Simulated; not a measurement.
# Timings for C2H5BSi: PBE, CCSD(T) and more

C2H5BSi has 9 atoms, and is taken here as neutral and with spin multiplicity 1. A run at the CCSD(T)/def2-TZVPP level (205 basis functions) finished in 55 s, on 2 threads of an Arm Neoverse V2.

Neighbour distances: Si–C 1.67 Å, B–C 1.36 to 1.53 Å, Si–H 1.48 Å, C–H 1.09 Å. Single points, run with an electronic-structure code. Settings: def2-TZVPP (205 functions). Each run used 2 threads of an Arm Neoverse V2.
- PBE-D4: 1.9 s; energy −393.22309 hartree
- r²SCAN-D4: 4.3 s; energy −393.42707 hartree
- B3LYP-D4: 2.5 s; energy −393.56428 hartree
- PBE0-D4: 2.5 s; energy −393.26344 hartree, HOMO–LUMO gap 3.98 eV
- ωB97M-V: 8.5 s; energy −393.44122 hartree
- CCSD(T) (8 frozen orbitals): 55 s; energy −392.82213 hartree, correlation energy −0.60132 hartree

At the same numerical settings on the same kind of machine, r²SCAN-D4 took about 2.3 times as long as PBE-D4, ωB97M-V about 4.5 times and CCSD(T) about 29 times.

The CCSD(T) run was launched with `dft run in.yaml --threads 2 --pin off --events-out ev --progress --plain --max-ram 4352MiB`.

Each time is the wall time of a single run on a shared host, where other jobs can slow it. The times of the program are those of a development build of December 2026. Unless noted, its times include a search for a lower state from other starts. The results hold for the settings shown, and need not be converged.
